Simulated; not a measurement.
# Timings for C3H7: r²SCAN and PBE0

C3H7 (SMILES [CH2-]CC) has 10 atoms, and is taken here with a charge of −1 and with spin multiplicity 3, which need not be its ground state. A run at the PBE0/def2-TZVPD level (174 basis functions) finished in 28 s, on 2 threads of an Intel Xeon at 2.5 GHz (Skylake/Cascade Lake).

Neighbour distances: C–C 1.51 to 1.53 Å, C–H 1.10 to 1.13 Å. Single point, run with an electronic-structure code. Settings: def2-TZVPD (174 functions); unrestricted. PBE0 took 28 s on 2 threads of an Intel Xeon at 2.5 GHz (Skylake/Cascade Lake). Result: energy −118.28806 hartree.

Another geometry was used too. Neighbour distances: C–C 1.53 Å, C–H 1.09 to 1.14 Å. Single point, computed with an electronic-structure code. Settings: def2-SVPD (116 functions); unrestricted; no search from other starts. r²SCAN-D4 took 5.7 s on 2 threads of an Intel Xeon at 2.5 GHz (Skylake/Cascade Lake). Result: energy −118.21042 hartree.

The PBE0/def2-TZVPD run was launched with `dft run input.yaml --threads 2 --pin off --max-ram 4350MiB --events-out events.jsonl --progress --plain --runs-dir runs`.

Each time is the wall time of a single run on a shared host, where other jobs can slow it. The times of the program are those of a development build of December 2026. Unless noted, its times include a search for a lower state from other starts. The results hold for the settings shown, and need not be converged.
